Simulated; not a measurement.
# C2H4BClO at 11 levels of theory: results, times and hardware

C2H4BClO has 9 atoms, and is taken here as neutral and with spin multiplicity 1. A run at the CCSD(T)/def2-TZVPP level (222 basis functions) finished in 2.0 min, on 2 threads of an Arm Neoverse V2.

Neighbour distances include: B–Cl 1.95 Å, C–O 1.29 to 1.48 Å, C–C 1.44 Å, B–C 1.55 Å. Single points, computed with an electronic-structure code. Hardware for each run: 2 threads of an Arm Neoverse V2.

| Method | Basis | Energy (hartree) | Correlation energy (hartree) | HOMO–LUMO gap (eV) | Dipole (D) | Wall time | Notes |
| --- | --- | --- | --- | --- | --- | --- | --- |
| LDA | def2-TZVPP (222 functions) | −635.87989 | – | 3.42 | – | 1.4 s |  |
| revPBE-D4 | def2-TZVPP (222 functions) | −638.80212 | – | 3.63 | – | 2.4 s |  |
| B97M-V | def2-TZVPP (222 functions) | −638.78227 | – | 4.22 | – | 12 s |  |
| r²SCAN-D4 | def2-TZVPP (222 functions) | −638.78247 | – | 4.09 | 3.98 | 6.0 s | also forces |
| HSE06-D4 | def2-TZVPP (222 functions) | −638.53560 | – | 5.15 | – | 3.4 s |  |
| LC-ωPBE | def2-TZVPP (222 functions) | −638.66055 | – | 11.00 | – | 3.0 s |  |
| PBE0-D4 | def2-TZVPP (222 functions) | −638.55321 | – | 5.93 | – | 3.1 s |  |
| B2PLYP | def2-TZVPP (222 functions) | −638.63119 | – | – | – | 6.5 s | 9 frozen orbitals |
| MP2 | def2-QZVPP (418 functions) | −638.05455 | −0.92042 | – | – | 22 s | 9 frozen orbitals |
| RPA@PBE | def2-TZVPP (222 functions) | −638.44723 | −1.39574 | – | – | 6.0 s | 9 frozen orbitals |
| CCSD(T) | def2-TZVPP (222 functions) | −638.04693 | −0.93356 | – | – | 2.0 min | 9 frozen orbitals |

With matching settings and hardware, B2PLYP/def2-TZVPP took about 4.5 times as long as LDA/def2-TZVPP, RPA@PBE/def2-TZVPP about 4.1 times and CCSD(T)/def2-TZVPP about 81 times. No ratio to LDA/def2-TZVPP is drawn for r²SCAN-D4/def2-TZVPP or MP2/def2-QZVPP, since the runs differ in settings.

The CCSD(T)/def2-TZVPP run was launched with `dft run in.yaml --threads 2 --pin off --events-out ev --progress --plain --max-ram 4352MiB`.

Times are wall-clock times, each measured once on a host shared with other jobs, which makes it rough. The times of the program are those of a development build of December 2026. Unless noted, its times include a search for a lower state from other starts. Results belong to these settings; their convergence is not shown here.
